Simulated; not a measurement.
# The cost of calculations on Sn2S4

Sn2S4 has 6 atoms, and is taken here with a charge of +1 and with spin multiplicity 2. A run at the CCSD(T)/def2-SVP level (124 basis functions) needed 62 s, on 4 threads of an Arm Neoverse V1, building on an earlier run.

Neighbour distances: Sn–Sn 3.05 Å, Sn–S 2.20 to 2.64 Å, S–S 2.05 Å. Single points, run with an electronic-structure code. Settings: unrestricted; no search from other starts; core potential; started from an earlier run. Each one ran with 4 threads of an Arm Neoverse V1.

| Method | Basis | Energy (hartree) | Correlation energy (hartree) | Wall time | Notes |
| --- | --- | --- | --- | --- | --- |
| PBE-D4 | def2-TZVP (248 functions) | −2020.63598 | – | 7.5 s | also forces |
| r²SCAN-D4 | def2-TZVP (248 functions) | −2021.33764 | – | 19 s |  |
| B3LYP-D4 | def2-TZVP (248 functions) | −2021.50588 | – | 23 s |  |
| HSE06-D4 | def2-TZVP (248 functions) | −2020.71556 | – | 21 s |  |
| PBE0-D4 | def2-TZVP (248 functions) | −2020.74555 | – | 24 s |  |
| B2PLYP | def2-TZVP (248 functions) | −2020.35439 | – | 19 s | 28 frozen orbitals |
| MP2 | def2-TZVP (248 functions) | −2017.98517 | −1.27551 | 16 s | 28 frozen orbitals |
| CCSD(T) | def2-SVP (124 functions) | −2016.90577 | −0.77831 | 62 s | 28 frozen orbitals |

No ratio to PBE-D4/def2-TZVP is drawn for the higher levels, since the runs differ in settings.

The CCSD(T)/def2-SVP run was launched with `dft run in.yaml --threads 4 --pin off --events-out ev --progress --plain --max-ram 4787MiB`.

Each time is the wall time of a single run on a shared host, where other jobs can slow it. The program was a development build of December 2026, and later builds may differ in speed. The results hold for the settings shown, and need not be converged.
